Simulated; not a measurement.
C4H9NS2 at 3 levels of theory: results, times and hardware

C4H9NS2 (SMILES CN(C)C(=S)CS) has 16 atoms, and is taken here as neutral and with spin multiplicity 1. A run at the CCSD(T)/def2-SVP level (151 basis functions) needed 1.8 min, on 2 threads of an Intel Xeon at 2.5 GHz (Skylake/Cascade Lake).

Neighbour distances include: C–S 1.67 to 1.85 Å, C–N 1.35 to 1.46 Å, C–C 1.52 Å, S–H 1.35 Å. Single points, run with an electronic-structure code. Each run used 2 threads of an Intel Xeon at 2.5 GHz (Skylake/Cascade Lake).

Method   Basis                       Energy (hartree)  Correlation energy (hartree)  Wall time  Notes
MP2      def2-TZVPP (365 functions)  −1007.54963       −1.24654                      53 s       15 frozen orbitals
CCSD(T)  def2-SVP (151 functions)    −1006.90240       −1.10630                      1.8 min    15 frozen orbitals

No ratio is drawn from the two times, since the runs differ in settings.

Another geometry was used too. Neighbour distances include: C–S 1.65 to 1.84 Å, C–N 1.34 to 1.44 Å, C–C 1.50 Å, S–H 1.33 Å. Single point, run with an electronic-structure code. Settings: def2-SVP (151 functions); no search from other starts. r²SCAN-D4 took 7.2 s on 2 threads of an Intel Xeon at 2.5 GHz (Skylake/Cascade Lake). Result: energy −1008.38780 hartree, HOMO–LUMO gap 3.25 eV.

The CCSD(T)/def2-SVP run was launched with:
    dft run input.yaml --threads 2 --pin off --max-ram 5220MiB --events-out events.jsonl --progress --plain --runs-dir runs

Each time is the wall time of a single run on a shared host, where other jobs can slow it. The times of the program are those of a development build of December 2026. Unless noted, its times include a search for a lower state from other starts. Results belong to these settings; their convergence is not shown here.
